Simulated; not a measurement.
# The cost of calculations on C6H5O2S

C6H5O2S (SMILES O=COc1ccc[s+]c1) has 14 atoms, and is taken here with a charge of +1 and with spin multiplicity 1. A run at the CCSD(T)/def2-SVP level (155 basis functions) needed 61 s, on 4 threads of an Arm Neoverse V1.

Neighbour distances: C–S 1.68 Å, C–O 1.19 to 1.38 Å, C–C 1.39 to 1.41 Å, C–H 1.09 to 1.10 Å. Single points, computed with an electronic-structure code. Each one ran with 4 threads of an Arm Neoverse V1.
- MP2 (def2-TZVPP, 360 functions; 13 frozen orbitals): 15 s; energy −778.82299 hartree, correlation energy −1.55055 hartree
- CCSD(T) (def2-SVP, 155 functions; 13 frozen orbitals): 61 s; energy −778.04196 hartree, correlation energy −1.35151 hartree

No cost ratio is given, since the runs differ in settings.

Another geometry was used too. Neighbour distances: C–S 1.69 Å, C–O 1.19 to 1.36 Å, C–C 1.38 to 1.41 Å, C–H 1.08 to 1.10 Å. Single point, run with an electronic-structure code. Settings: def2-SVP (155 functions); no search from other starts. r²SCAN-D4 took 2.6 s on 4 threads of an Arm Neoverse V1. Result: energy −779.36655 hartree.

The CCSD(T)/def2-SVP run was launched with `dft run input.yaml --threads 4 --pin off --max-ram 7830MiB --events-out events.jsonl --progress --plain --runs-dir runs`.

Each time is the wall time of a single run on a host shared with other jobs, which makes it rough. The program was a development build of December 2026, and later builds may differ in speed. Unless noted, its times include a search for a lower state from other starts. The results hold for the settings shown, and need not be converged.
